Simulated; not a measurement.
# Sr2InBiO6: results and run times by method

The system is a crystal of composition Sr2InBiO6. A run at the r²SCAN level (10 atoms, 6×6×6 k mesh) needed 24 s, on 2 threads of an AMD EPYC 7R43 (Zen 3). Every run below took under a minute.

Cell: 10 atoms, space group Fm-3m, edges of 5.890 Å, angles of 60°, 14.45 Å³ per atom. Single points with forces, stress and bands on a path, run with an electronic-structure code. Settings: a 6×6×6 k mesh; no spin polarisation. Each one ran with 2 threads of an AMD EPYC 7R43 (Zen 3).

| Method | Basis | Gap (eV) | Pressure (GPa) | Largest force (eV/Å) | Wall time |
| --- | --- | --- | --- | --- | --- |
| PBE | PAW, 420 eV | none | 4.8 | 0.175 | 14 s |
| r²SCAN | PAW, 500 eV | 0.53 | 0.0 | 0.000 | 24 s |

No cost ratio is given, since the runs differ in settings.

The r²SCAN run was launched with `dft run input.yaml --threads 2 --pin off --max-ram 3686MiB --backend cpu --events-out ev --progress --plain --runs-dir out`.

Each time is the wall time of a single run on a host shared with other jobs, which makes it rough. The program was a development build of December 2026, and later builds may differ in speed. Gaps are read on the k mesh, which can miss the band edges. The results hold for the settings shown, and need not be converged.
